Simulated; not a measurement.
# Li5Br4 at 9 levels of theory: results, times and hardware

Li5Br4 has 9 atoms, and is taken here as neutral and with spin multiplicity 2. A run at the RPA@PBE/def2-TZVP level (262 basis functions) finished in 34 s, on 4 threads of an Arm Neoverse N1, building on an earlier run.

Neighbour distances: Li–Br 2.31 to 2.54 Å, Li–Li 2.96 to 3.15 Å. Single points, computed with an electronic-structure code. Settings: unrestricted; no search from other starts. Each one ran with 4 threads of an Arm Neoverse N1.

| Method | Basis | Energy (hartree) | Correlation energy (hartree) | Dipole (D) | Wall time | Notes |
| --- | --- | --- | --- | --- | --- | --- |
| PBE-D4 | def2-TZVP (262 functions) | −10333.04786 | – | 3.24 | 17 s | started from an earlier run; also forces |
| revPBE-D4 | def2-TZVP (262 functions) | −10333.82111 | – | – | 15 s | started from an earlier run |
| B97M-V | def2-TZVP (262 functions) | −10332.97969 | – | – | 75 s | started from an earlier run |
| r²SCAN-D4 | def2-TZVP (262 functions) | −10334.63892 | – | – | 41 s | started from an earlier run |
| HF | STO-3G (97 functions) | −10216.09092 | – | – | 2.5 s |  |
| LC-ωPBE | def2-TZVP (262 functions) | −10333.23104 | – | – | 24 s | started from an earlier run |
| PBE0-D4 | def2-TZVP (262 functions) | −10333.43716 | – | – | 32 s | started from an earlier run |
| MP2 | def2-TZVP (262 functions) | −10328.74110 | −1.30809 | – | 34 s | 36 frozen orbitals; started from an earlier run |
| RPA@PBE | def2-TZVP (262 functions) | −10329.40337 | −2.04010 | – | 34 s | 36 frozen orbitals; started from an earlier run |

No ratio to PBE-D4/def2-TZVP is drawn for the higher levels, since the runs differ in settings.

The RPA@PBE/def2-TZVP run was launched with `dft run in.yaml --threads 4 --pin off --events-out ev --progress --plain --max-ram 4787MiB`.

Times are wall-clock times, each measured once on a host shared with other jobs, which makes it rough. The times of the program are those of a development build of December 2026. The results hold for the settings shown, and need not be converged.
